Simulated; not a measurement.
# What PBEsol and HSE06 cost for Cs7TiPb8Br24

The system is a supercell of composition Cs7TiPb8Br24. A run at the HSE06 level (40 atoms, 1×1×1 shifted k mesh) needed 72 s, on one NVIDIA GB300 GPU and 8 threads of an Arm Neoverse V2. Every run below took under five minutes.

Cell: 40 atoms, edges of 11.763 Å, angles of 90°, 40.69 Å³ per atom. Single point with forces, populations and analysis of states, run with an electronic-structure code. Settings: plane waves to 420 eV with PAW; a 1×1×1 shifted k mesh; spin-polarised; symmetry off. HSE06 took 72 s on one NVIDIA GB300 GPU and 8 threads of an Arm Neoverse V2. Result: largest force 0.311 eV/Å.

At one k point in this cell, the results of HSE06 may be off.

Starting cell: 40 atoms, edges of 11.763 Å, angles of 90°, 40.69 Å³ per atom. Its atoms' positions may differ from those above. Relaxation of the atoms, computed with an electronic-structure code. Further output: populations. Settings: plane waves to 420 eV with PAW; a 1×1×1 shifted k mesh; spin-polarised; symmetry off. PBEsol took 52 s on one NVIDIA GB300 GPU and 8 threads of an Arm Neoverse V2. Result: gap 0.16 eV, net moment 3.00 μB.

The HSE06 run was launched with `dft run in.yaml --threads 8 --pin off --max-ram 118750MiB --runs-dir r --events-out ev --progress --plain --backend cuda --devices 0,`.

Times are wall-clock times, each measured once on a shared host, where other jobs can slow it. Other jobs may have used the GPU too. The program was a development build of December 2026, and later builds may differ in speed. With spin, its times can include a search for a lower state. Gaps lie between the cell's highest filled and lowest empty level on the k mesh. Results belong to these settings; their convergence is not shown here.
